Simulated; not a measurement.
# CH5BeNS: results and run times by method

CH5BeNS (SMILES [BeH][S]CN) has 9 atoms, and is taken here as neutral and with spin multiplicity 1. A run at the r²SCAN-D4/def2-SVP level (80 basis functions) finished in 1.2 s, on 2 threads of an AMD EPYC 7R43 (Zen 3). Every run below took under ten seconds.

Neighbour distances include: C–S 1.88 Å, Be–S 1.89 Å, C–N 1.41 Å, N–H 1.01 Å. Single points, computed with an electronic-structure code. Each run used 2 threads of an AMD EPYC 7R43 (Zen 3).

| Method | Basis | Energy (hartree) | Wall time | Notes |
| --- | --- | --- | --- | --- |
| r²SCAN-D4 | def2-SVP (80 functions) | −508.50554 | 1.2 s | no search from other starts |
| HF | STO-3G (29 functions) | −501.68949 | 0.17 s |  |

No cost ratio is given, since the runs differ in settings.

The r²SCAN-D4/def2-SVP run was launched with `dft run input.yaml --threads 2 --pin off --max-ram 4350MiB --events-out events.jsonl --progress --plain --runs-dir runs`.

Times are wall-clock times, each measured once on a host shared with other jobs, which makes it rough. The program was a development build of December 2026, and later builds may differ in speed. Unless noted, its times include a search for a lower state from other starts. The results hold for the settings shown, and need not be converged.
